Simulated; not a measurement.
How long does PBE0 take for AlSi2H3Cl?

AlSi2H3Cl (SMILES [SiH2]=[Si-][AlH][Cl]) has 7 atoms, and is taken here with a charge of −1 and with spin multiplicity 3, which need not be its ground state. A run at the PBE0/def2-TZVPD level (202 basis functions) needed 17 s, on 2 threads of an Intel Xeon Platinum 8259CL (Cascade Lake). Every run below took under a minute.

Neighbour distances include: Al–Cl 2.24 Å, Si–Si 2.21 Å, Al–Si 2.40 Å, Si–H 1.51 to 1.52 Å. Single point, computed with an electronic-structure code. Settings: def2-TZVPD (202 functions); unrestricted. PBE0 took 17 s on 2 threads of an Intel Xeon Platinum 8259CL (Cascade Lake). Result: energy −1282.97443 hartree.

Another geometry was used too. Neighbour distances include: Al–Cl 2.13 Å, Si–Si 2.17 Å, Al–Si 2.35 Å, Si–H 1.49 to 1.50 Å. Single point, run with an electronic-structure code. Settings: def2-SVPD (123 functions); unrestricted; no search from other starts. r²SCAN-D4 took 5.1 s on 2 threads of an Intel Xeon Platinum 8259CL (Cascade Lake). Result: energy −1282.94293 hartree.

The highest filled level lies above zero in at least one run, where the extra charge is then held only by the finite basis.

The PBE0/def2-TZVPD run was launched with:
    dft run input.yaml --threads 2 --pin off --max-ram 4350MiB --events-out events.jsonl --progress --plain --runs-dir runs

Times are wall-clock times, each measured once on a host shared with other jobs, which makes it rough. The times of the program are those of a development build of December 2026. Unless noted, its times include a search for a lower state from other starts. Results belong to these settings; their convergence is not shown here.
